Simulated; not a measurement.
# C8H13NSi at 11 levels of theory: results, times and hardware

C8H13NSi (SMILES CCN([SiH3])c1ccccc1) has 23 atoms, and is taken here as neutral and with spin multiplicity 1. A run at the CCSD(T)/def2-TZVPP level (503 basis functions) took 45 s, on one NVIDIA H100 GPU and 4 threads of an AMD EPYC 7R13 (Zen 3). Every run below took under a minute.

Neighbour distances include: Si–N 1.74 Å, C–N 1.39 to 1.46 Å, C–C 1.38 to 1.52 Å, Si–H 1.48 to 1.49 Å. Single points, run with an electronic-structure code. Each one ran with one NVIDIA H100 GPU and 4 threads of an AMD EPYC 7R13 (Zen 3).

| Method | Basis | Energy (hartree) | Correlation energy (hartree) | HOMO–LUMO gap (eV) | Dipole (D) | Wall time | Notes |
| --- | --- | --- | --- | --- | --- | --- | --- |
| LDA | def2-TZVPP (503 functions) | −652.56444 | – | 3.84 | – | 2.8 s |  |
| revPBE-D4 | def2-TZVPP (503 functions) | −656.97854 | – | 3.93 | – | 4.1 s |  |
| B97M-V | def2-TZVPP (503 functions) | −657.01521 | – | 4.33 | – | 4.0 s |  |
| r²SCAN-D4 | def2-TZVPP (503 functions) | −656.83957 | – | 4.23 | 1.29 | 3.9 s | also forces |
| HSE06-D4 | def2-TZVPP (503 functions) | −656.50168 | – | 5.01 | – | 4.0 s |  |
| PBE0-D4 | def2-TZVPP (503 functions) | −656.53124 | – | 5.77 | – | 2.4 s |  |
| r²SCAN0-D4 | def2-TZVPP (503 functions) | −656.80000 | – | 5.97 | – | 4.1 s |  |
| PBE-QIDH | def2-TZVPP (503 functions) | −656.37086 | – | – | – | 4.1 s | 14 frozen orbitals |
| MP2 | def2-QZVPP (973 functions) | −655.81657 | −1.74163 | – | – | 8.0 s | 14 frozen orbitals |
| RPA@PBE | def2-TZVPP (503 functions) | −656.62239 | −2.67312 | – | – | 4.9 s | 14 frozen orbitals |
| CCSD(T) | def2-TZVPP (503 functions) | −655.83076 | −1.78091 | – | – | 45 s | 14 frozen orbitals |

No ratio to LDA/def2-TZVPP is drawn for the higher levels, because of different settings or a GPU on a shared host.

The CCSD(T)/def2-TZVPP run was launched with `dft run in.yaml --threads 4 --pin off --events-out ev --progress --plain --max-ram 66560MiB --backend cuda --devices 0, --max-vram 37GiB`.

Times are wall-clock times, each measured once on a host shared with other jobs, which makes it rough. Other jobs may have used the GPU too. The times of the program are those of a development build of December 2026. Unless noted, its times include a search for a lower state from other starts. Results belong to these settings; their convergence is not shown here.
